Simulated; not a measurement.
# How long does r²SCAN take for Si2SbH2?

Si2SbH2 (SMILES [Si]1=[SiH][SbH]1) has 5 atoms, and is taken here as neutral and with spin multiplicity 2. A run at the r²SCAN-D4/def2-SVP level (72 basis functions) finished in 11 s, on 1 thread of an AMD EPYC (Zen 3). Every run below took under a minute.

Neighbour distances: Si–Sb 2.54 to 2.80 Å, Si–Si 2.24 Å, Sb–H 1.77 Å, Si–H 1.48 Å. Single points, run with an electronic-structure code. Settings: unrestricted. Each run used 1 thread of an AMD EPYC (Zen 3).

| Method | Basis | Energy (hartree) | Wall time | Notes |
| --- | --- | --- | --- | --- |
| r²SCAN-D4 | def2-SVP (72 functions) | −820.21035 | 11 s | no search from other starts; core potential |
| HF | STO-3G (47 functions) | −6823.60356 | 10 s |  |

No cost ratio is given, since the runs differ in settings.

The r²SCAN-D4/def2-SVP run was launched with `dft run input.yaml --threads 1 --pin off --max-ram 2610MiB --events-out events.jsonl --progress --plain --runs-dir runs`.

Times are wall-clock times, each measured once on a host shared with other jobs, which makes it rough. The times of the program are those of a development build of December 2026. Unless noted, its times include a search for a lower state from other starts. The results hold for the settings shown, and need not be converged.
